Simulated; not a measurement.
# CCl3F3Si at 2 levels of theory: results, times and hardware

CCl3F3Si (SMILES FC(F)(F)[Si](Cl)(Cl)Cl) has 8 atoms, and is taken here as neutral and with spin multiplicity 3, which need not be its ground state. A run at the ωB97/STO-3G level (56 basis functions) needed 2.8 s, on 4 threads of an Intel Xeon 6975P-C (Granite Rapids).

Neighbour distances: Si–Cl 2.02 Å, Si–C 1.93 Å, C–F 1.34 Å. Single point with forces, run with an electronic-structure code. Settings: STO-3G (56 functions); unrestricted. ωB97 took 2.8 s on 4 threads of an Intel Xeon 6975P-C (Granite Rapids). Result: energy −1984.38304 hartree, dipole 5.63 D.

Another geometry was used too. Neighbour distances: Si–Cl 2.00 Å, Si–C 1.97 Å, C–F 1.35 Å. Single point, computed with an electronic-structure code. Settings: def2-SVP (128 functions); unrestricted; no search from other starts. r²SCAN-D4 took 12 s on 2 threads of an Arm Neoverse V1. Result: energy −2006.57970 hartree.

The ωB97/STO-3G run was launched with `dft run in.yaml --threads 4 --pin off --events-out ev --progress --plain --max-ram 11315MiB`.

Each time is the wall time of a single run on a host shared with other jobs, which makes it rough. The program was a development build of December 2026, and later builds may differ in speed. Unless noted, its times include a search for a lower state from other starts. Results belong to these settings; their convergence is not shown here.
